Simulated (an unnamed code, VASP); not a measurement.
# Mg2HfSe4: PBEsol and r²SCAN

The system is a crystal of composition Mg2HfSe4. A relaxation of cell and atoms at the r²SCAN+rVV10 level (7 atoms, 6×6×6 k mesh) needed 65 min in VASP, with 1 MPI rank on an Intel Xeon.

Starting cell: 7 atoms, space group I422, edges of 5.793 Å, angles of 107.9°, 107.9° and 112.6°, 21.34 Å³ per atom. Relaxation of cell and atoms, run with VASP 6.6.1. Settings: plane waves to 660 eV with PAW (Hf_pv, Mg, Se); a 6×6×6 k mesh; no spin polarisation. r²SCAN+rVV10 took 65 min with 1 MPI rank on an Intel Xeon. Result: relaxed volume 21.72 Å³/atom, gap 0.28 eV.

The time of r²SCAN+rVV10 includes a first relaxation with PBE, which took 9.2 min.

Starting cell: 7 atoms, space group P1, edges of 5.725, 5.793 and 5.845 Å, angles of 109.1°, 107.5° and 112.1°, 21.23 Å³ per atom. Relaxation of cell and atoms, run with the unnamed code. Settings: plane waves to 420 eV with PAW; a 4×4×4 k mesh; no spin polarisation; PBEsol. Result: relaxed volume 22.10 Å³/atom, no gap.

Each step of the r²SCAN+rVV10 run was launched with `mpirun -np 1 vasp_std > vasp.out`.

Each time is the wall time of a single run on a shared host, where other jobs can slow it. The unnamed code was a development build of December 2026. Gaps are read on the k mesh, which can miss the band edges. Results belong to these settings; their convergence is not shown here.
